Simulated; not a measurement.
# What PBE and CCSDTQ cost for TiGe

TiGe has 2 atoms, and is taken here with a charge of +1 and with spin multiplicity 8, which need not be its ground state. A run at the CCSDTQ/def2-SVP level (63 basis functions) finished in 3.0 min, on one NVIDIA H100 GPU and 2 threads of an AMD EPYC 7R13 (Zen 3). Every run below took under five minutes.

Neighbour distances: Ti–Ge 2.48 Å. Single points, run with an electronic-structure code.

| Method | Basis | Energy (hartree) | Correlation energy (hartree) | Wall time | Hardware | Notes |
| --- | --- | --- | --- | --- | --- | --- |
| PBE | def2-TZVPP (112 functions) | −2925.30200 | – | 11 s | 1 × NVIDIA H100 + 2 threads, AMD EPYC 7R13 (Zen 3) | unrestricted |
| r²SCAN | def2-TZVPP (112 functions) | −2925.83025 | – | 25 s | 1 × NVIDIA H100 + 2 threads, AMD EPYC 7R13 (Zen 3) | unrestricted |
| HF | def2-TZVPP (112 functions) | −2923.36801 | – | 23 s | 1 thread, AMD EPYC 7R13 (Zen 3) | unrestricted |
| B3LYP | def2-TZVPP (112 functions) | −2925.89749 | – | 8.0 s | 1 × NVIDIA H100 + 2 threads, AMD EPYC 7R13 (Zen 3) | unrestricted |
| HSE06 | def2-TZVPP (112 functions) | −2925.39346 | – | 14 s | 1 × NVIDIA H100 + 2 threads, AMD EPYC 7R13 (Zen 3) | unrestricted |
| ωB97M-V | def2-TZVPP (112 functions) | −2925.68117 | – | 8.5 s | 1 × NVIDIA H100 + 2 threads, AMD EPYC 7R13 (Zen 3) | unrestricted |
| B2PLYP | def2-TZVPP (112 functions) | −2925.18918 | – | 27 s | 1 × NVIDIA H100 + 2 threads, AMD EPYC 7R13 (Zen 3) | 23 frozen orbitals; unrestricted |
| RPA@PBE | def2-TZVPP (112 functions) | −2923.51042 | −0.18670 | 14 s | 1 × NVIDIA H100 + 2 threads, AMD EPYC 7R13 (Zen 3) | 23 frozen orbitals; unrestricted |
| CCSD(T) | def2-TZVPP (112 functions) | −2923.43270 | −0.06470 | 26 s | 1 × NVIDIA H100 + 2 threads, AMD EPYC 7R13 (Zen 3) | 23 frozen orbitals; unrestricted |
| CCSDT(Q) | def2-TZVPP (112 functions) | −2923.43331 | −0.06530 | 32 s | 1 × NVIDIA H100 + 2 threads, AMD EPYC 7R13 (Zen 3) | 23 frozen orbitals; unrestricted |
| CCSDTQ | def2-SVP (63 functions) | −2923.03685 | −0.05003 | 3.0 min | 1 × NVIDIA H100 + 2 threads, AMD EPYC 7R13 (Zen 3) | 23 frozen orbitals; restricted open-shell |

No ratio to PBE/def2-TZVPP is drawn for the higher levels, because of different settings or searches for a lower state. CCSDT(Q)/def2-TZVPP lies 0.61 millihartree below CCSD(T)/def2-TZVPP.

The CCSDTQ/def2-SVP run was launched with `dft run in.yaml --threads 2 --pin off --events-out ev --progress --plain --max-ram 24576MiB --backend cuda --devices 0, --max-vram 18GiB`.

Times are wall-clock times, each measured once on a host shared with other jobs, which makes it rough. Other jobs may have used the GPU too. The program was a development build of December 2026, and later builds may differ in speed. Unless noted, its times include a search for a lower state from other starts. Results belong to these settings; their convergence is not shown here.
